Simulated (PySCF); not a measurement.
# Timings for C2N2RaS2: PBE, PBE0 and more

C2N2RaS2 has 7 atoms, and is taken here as neutral and with spin multiplicity 1. A run at the PBE0 level (132 basis functions) took 4.9 s in PySCF, on 4 threads of an Intel Xeon 6975P-C (Granite Rapids), building on an earlier run. Every run below took under ten seconds.

Neighbour distances: Ra–N 2.63 Å, C–S 1.61 Å, C–N 1.20 Å. Single points with forces, computed with PySCF 2.14.0. Settings: Ra CRENBL with ECP78, N def2-SVP, C def2-SVP, S def2-SVP (132 functions); density fitting; started from an earlier run. Each one ran with 4 threads of an Intel Xeon 6975P-C (Granite Rapids).

| Method | Energy (hartree) | HOMO–LUMO gap (eV) | Wall time |
| --- | --- | --- | --- |
| PBE | −1005.36048 | 1.72 | 4.7 s |
| TPSS | −1005.98769 | 2.00 | 6.8 s |
| PBE0 | −1005.40617 | 3.38 | 4.9 s |
| TPSSh | −1005.94467 | 2.63 | 7.6 s |

No ratio to PBE is drawn for TPSS, PBE0 or TPSSh, because of a start from an earlier run.

The PBE0 run was launched with `OMP_NUM_THREADS=4 python run.py`.

Each time is the wall time of a single run on a shared host, where other jobs can slow it. The results hold for the settings shown, and need not be converged.
